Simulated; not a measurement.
# How long does CCSD(T) take for CH2B2ClFO?

CH2B2ClFO (SMILES FB(Cl)B1CO1) has 8 atoms, and is taken here as neutral and with spin multiplicity 1. A run at the CCSD(T)/def2-TZVPP level (225 basis functions) needed 1.7 min, on 4 threads of an Arm Neoverse V2. Every run below took under five minutes.

Neighbour distances include: B–Cl 1.75 Å, B–F 1.32 Å, C–O 1.48 Å, B–O 1.33 Å. Single points, run with an electronic-structure code. Each run used 4 threads of an Arm Neoverse V2.

| Method | Basis | Energy (hartree) | Correlation energy (hartree) | HOMO–LUMO gap (eV) | Dipole (D) | Wall time | Notes |
| --- | --- | --- | --- | --- | --- | --- | --- |
| LDA | def2-TZVPP (225 functions) | −720.91880 | – | 4.49 | – | 0.95 s |  |
| BLYP-D4 | def2-TZVPP (225 functions) | −724.44062 | – | 4.62 | – | 1.8 s |  |
| B97M-V | def2-TZVPP (225 functions) | −724.33385 | – | 5.18 | – | 7.5 s |  |
| r²SCAN-D4 | def2-TZVPP (225 functions) | −724.32262 | – | 5.10 | 1.35 | 4.0 s | also forces |
| BHLYP-D4 | def2-TZVPP (225 functions) | −724.36953 | – | 9.11 | – | 2.3 s |  |
| HSE06-D4 | def2-TZVPP (225 functions) | −724.02497 | – | 6.05 | – | 2.5 s |  |
| PBE0-D4 | def2-TZVPP (225 functions) | −724.04570 | – | 6.83 | – | 2.3 s |  |
| B2PLYP | def2-TZVPP (225 functions) | −724.17167 | – | – | – | 4.2 s | 10 frozen orbitals |
| MP2 | def2-QZVPP (415 functions) | −723.53024 | −1.09754 | – | – | 14 s | 10 frozen orbitals |
| RPA@PBE | def2-TZVPP (225 functions) | −723.94029 | −1.60020 | – | – | 4.6 s | 10 frozen orbitals |
| CCSD(T) | def2-TZVPP (225 functions) | −723.49576 | −1.08734 | – | – | 1.7 min | 10 frozen orbitals |

On like hardware and at like settings, B2PLYP/def2-TZVPP took about 2.4 times as long as BLYP-D4/def2-TZVPP, RPA@PBE/def2-TZVPP about 2.6 times and CCSD(T)/def2-TZVPP about 60 times. No ratio to BLYP-D4/def2-TZVPP is drawn for r²SCAN-D4/def2-TZVPP or MP2/def2-QZVPP, since the runs differ in settings.

The CCSD(T)/def2-TZVPP run was launched with `dft run in.yaml --threads 4 --pin off --events-out ev --progress --plain --max-ram 10444MiB`.

Times are wall-clock times, each measured once on a host shared with other jobs, which makes it rough. The times of the program are those of a development build of December 2026. Unless noted, its times include a search for a lower state from other starts. Results belong to these settings; their convergence is not shown here.
